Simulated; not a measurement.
# How long does r²SCAN take for C5H7FN2S?

C5H7FN2S (SMILES CNc1c(C)nsc1F) has 16 atoms, and is taken here as neutral and with spin multiplicity 1. A run at the r²SCAN-D4/def2-SVP level (165 basis functions) finished in 3.0 s, on 4 threads of an Arm Neoverse V1. Every run below took under ten seconds.

Neighbour distances include: N–S 1.63 Å, C–S 1.72 Å, C–F 1.34 Å, C–N 1.31 to 1.45 Å. Single points, run with an electronic-structure code. Each run used 4 threads of an Arm Neoverse V1.
- r²SCAN-D4 (def2-SVP, 165 functions; no search from other starts): 3.0 s; energy −801.58308 hartree
- HF (STO-3G, 56 functions): 0.32 s; energy −789.76363 hartree

No ratio is drawn from the two times, since the runs differ in settings.

The r²SCAN-D4/def2-SVP run was launched with `dft run input.yaml --threads 4 --pin off --max-ram 7830MiB --events-out events.jsonl --progress --plain --runs-dir runs`.

Each time is the wall time of a single run on a shared host, where other jobs can slow it. The times of the program are those of a development build of December 2026. Unless noted, its times include a search for a lower state from other starts. Results belong to these settings; their convergence is not shown here.
